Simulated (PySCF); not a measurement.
# The cost of calculations on C5H10N

C5H10N (SMILES CC1CCC[N-]1) has 16 atoms, and is taken here with a charge of −1 and with spin multiplicity 1. An NMR calculation at the PBE0/pcSseg-1 level (152 basis functions) finished in 18 s in PySCF, on 1 thread of an Intel Xeon Platinum 8259CL (Cascade Lake).

Neighbour distances: C–N 1.41 Å, C–C 1.52 to 1.56 Å, C–H 1.10 to 1.15 Å. NMR calculation, computed with PySCF 2.14.0 (with in-house routines). Settings: pcSseg-1 (152 functions); density fitting. PBE0 took 18 s on 1 thread of an Intel Xeon Platinum 8259CL (Cascade Lake). Result: mean C shielding 138.1 ppm, mean H shielding 29.83 ppm, HOMO–LUMO gap 4.68 eV.

The geometry is the same as above. Single point with fields on a grid, run with PySCF 2.14.0 (with in-house routines). Settings: ma-def2-TZVP (270 functions); density fitting. ωB97X-D3(BJ) took 36 s on 1 thread of an Intel Xeon Platinum 8259CL (Cascade Lake). Result: energy −251.48817 hartree, HOMO–LUMO gap 5.59 eV.

Each time is the wall time of a single run on a shared host, where other jobs can slow it. The results hold for the settings shown, and need not be converged.
